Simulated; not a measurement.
# AlAs2: results and run times by method

AlAs2 has 3 atoms, and is taken here with a charge of −1 and with spin multiplicity 1. A run at the CCSD(T)/def2-TZVPPD level (156 basis functions) took 14 s, on 4 threads of an Arm Neoverse V1, building on an earlier run.

Neighbour distances: As–As 2.30 Å, Al–As 2.55 Å. Single points, run with an electronic-structure code. Settings: no search from other starts; started from an earlier run. Hardware for each run: 4 threads of an Arm Neoverse V1.

| Method | Basis | Energy (hartree) | Correlation energy (hartree) | HOMO–LUMO gap (eV) | Wall time | Notes |
| --- | --- | --- | --- | --- | --- | --- |
| LDA | def2-TZVPD (151 functions) | −4706.66878 | – | 0.68 | 0.85 s |  |
| PBE-D4 | def2-TZVPD (151 functions) | −4713.47535 | – | 0.73 | 1.4 s |  |
| r²SCAN-D4 | def2-TZVPD (151 functions) | −4714.22216 | – | 0.88 | 3.6 s | also forces |
| HF | def2-TZVPD (151 functions) | −4710.37598 | – | 6.88 | 1.8 s |  |
| CAM-B3LYP-D4 | def2-TZVPD (151 functions) | −4714.50723 | – | 4.33 | 2.8 s |  |
| HSE06-D4 | def2-TZVPD (151 functions) | −4713.61492 | – | 1.53 | 2.5 s |  |
| PBE0-D4 | def2-TZVPD (151 functions) | −4713.61646 | – | 2.28 | 2.3 s |  |
| MP2 | def2-TZVPD (151 functions) | −4710.97071 | −0.59466 | – | 2.1 s | 23 frozen orbitals |
| RPA@PBE | def2-TZVPD (151 functions) | −4711.22058 | −0.89552 | – | 2.5 s | 23 frozen orbitals |
| CCSD(T) | def2-TZVPPD (156 functions) | −4711.00561 | −0.62946 | – | 14 s | 23 frozen orbitals |

No ratio to PBE-D4/def2-TZVPD is drawn for the higher levels, because of different settings or a start from an earlier run. The highest filled level lies above zero in at least one run, where the extra charge is then held only by the finite basis.

The CCSD(T)/def2-TZVPPD run was launched with `dft run in.yaml --threads 4 --pin off --events-out ev --progress --plain --max-ram 3916MiB`.

Each time is the wall time of a single run on a shared host, where other jobs can slow it. The program was a development build of December 2026, and later builds may differ in speed. Results belong to these settings; their convergence is not shown here.
